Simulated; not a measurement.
# C2H8O3Si: results and run times by method

C2H8O3Si (SMILES CCO[SiH](O)O) has 14 atoms, and is taken here as neutral and with spin multiplicity 1. A run at the r²SCAN-D4/def2-SVP level (128 basis functions) took 2.2 s, on 2 threads of an Arm Neoverse V2. Every run below took under ten seconds.

Neighbour distances include: Si–O 1.61 to 1.63 Å, C–O 1.40 Å, C–C 1.52 Å, Si–H 1.45 Å. Single points, run with an electronic-structure code. Hardware for each run: 2 threads of an Arm Neoverse V2.

| Method | Basis | Energy (hartree) | Wall time | Notes |
| --- | --- | --- | --- | --- |
| r²SCAN-D4 | def2-SVP (128 functions) | −595.80460 | 2.2 s | no search from other starts |
| HF | STO-3G (42 functions) | −586.65209 | 0.18 s |  |

No ratio is drawn from the two times, since the runs differ in settings.

The r²SCAN-D4/def2-SVP run was launched with `dft run input.yaml --threads 2 --pin off --max-ram 4350MiB --events-out events.jsonl --progress --plain --runs-dir runs`.

Each time is the wall time of a single run on a shared host, where other jobs can slow it. The program was a development build of December 2026, and later builds may differ in speed. Unless noted, its times include a search for a lower state from other starts. Results belong to these settings; their convergence is not shown here.
